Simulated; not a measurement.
# LaTeCl at 2 levels of theory: results, times and hardware

The system is a crystal of composition LaTeCl. A relaxation of cell and atoms at the r²SCAN+rVV10 level (6 atoms, 6×6×6 k mesh) finished in 2.2 min, on 2 threads of an AMD EPYC 7R13 (Zen 3).

Starting cell: 6 atoms, space group R-3m, edges of 8.664 Å, angles of 35.2°, 32.16 Å³ per atom. Relaxation of cell and atoms, computed with an electronic-structure code. Settings: plane waves to 500 eV with PAW; a 6×6×6 k mesh; no spin polarisation. r²SCAN+rVV10 took 2.2 min on 2 threads of an AMD EPYC 7R13 (Zen 3). Result: relaxed volume 33.17 Å³/atom, gap 2.51 eV.

A busy host probably lengthened the run of r²SCAN+rVV10.

Starting cell: 6 atoms, space group R-3m, edges of 8.655 Å, angles of 33.1°, 28.64 Å³ per atom. Relaxation of cell and atoms, run with an electronic-structure code. Settings: plane waves to 420 eV with PAW; a 6×6×6 k mesh; no spin polarisation. PBEsol took 44 s on 2 threads of an AMD EPYC 7R13 (Zen 3). Result: relaxed volume 32.16 Å³/atom, gap 2.19 eV.

A busy host probably lengthened the run of PBEsol.

The r²SCAN+rVV10 run was launched with `dft run input.yaml --threads 2 --pin off --max-ram 20275MiB --backend cpu --events-out ev --progress --plain --runs-dir out`.

Each time is the wall time of a single run on a shared host, where other jobs can slow it. The program was a development build of December 2026, and later builds may differ in speed. Gaps are read on the k mesh, which can miss the band edges. Results belong to these settings; their convergence is not shown here.
